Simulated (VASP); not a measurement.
# GdCo2 at 3 levels of theory: results, times and hardware

The system is a crystal of composition GdCo2. A run at the r²SCAN level (6 atoms, 8×8×8 k mesh) needed 82 min in VASP, with 1 MPI rank on an AMD EPYC (Zen 5).

Cell: 6 atoms, space group Fd-3m, edges of 5.063 Å, angles of 60°, 15.30 Å³ per atom. Single points with populations, computed with VASP 6.6.1. Settings: an 8×8×8 k mesh; spin-polarised.
- LDA+U (plane waves to 520 eV with PAW (Co, Gd); U = 6 eV on Gd; also field gradients): 13 min with 1 MPI rank on an Intel Xeon Platinum 8488C (Sapphire Rapids); no gap, pressure −9.3 GPa, net moment 11.17 μB
- PBEsol+U (plane waves to 600 eV with PAW (Co, Gd); U = 6 eV on Gd): 24 min with 1 MPI rank on an AMD EPYC (Zen 5); no gap, pressure −7.2 GPa, net moment 0.00 μB
- r²SCAN (plane waves to 800 eV with PAW (Co, Gd); also field gradients): 82 min with 1 MPI rank on an AMD EPYC (Zen 5); no gap, pressure 2.5 GPa, net moment 10.24 μB

No ratio to LDA+U is drawn for r²SCAN, since the runs differ in hardware and settings. The time of r²SCAN includes a first step with PBE, which took 35 min.

Each step of the r²SCAN run was launched with `mpirun -np 1 vasp_std > vasp.out`.

Each time is the wall time of a single run on a host shared with other jobs, which makes it rough. The results hold for the settings shown, and need not be converged.
